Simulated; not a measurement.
# The cost of calculations on CH6AlClGe

CH6AlClGe has 10 atoms, and is taken here as neutral and with spin multiplicity 1. A run at the r²SCAN-D4/def2-SVP level (112 basis functions) took 1.2 s, on 2 threads of an Intel Xeon 6975P-C (Granite Rapids). Every run below took under ten seconds.

Neighbour distances include: Ge–Cl 2.32 Å, Al–Ge 2.74 Å, Al–Cl 2.21 Å, Al–C 1.98 Å. Single points, run with an electronic-structure code. Each run used 2 threads of an Intel Xeon 6975P-C (Granite Rapids).
- r²SCAN-D4 (def2-SVP, 112 functions; no search from other starts): 1.2 s; energy −2820.77088 hartree, HOMO–LUMO gap 3.57 eV
- HF (STO-3G, 47 functions): 0.22 s; energy −2786.25678 hartree

No cost ratio is given, since the runs differ in settings.

The r²SCAN-D4/def2-SVP run was launched with `dft run input.yaml --threads 2 --pin off --max-ram 4350MiB --events-out events.jsonl --progress --plain --runs-dir runs`.

Times are wall-clock times, each measured once on a shared host, where other jobs can slow it. The times of the program are those of a development build of December 2026. Unless noted, its times include a search for a lower state from other starts. Results belong to these settings; their convergence is not shown here.
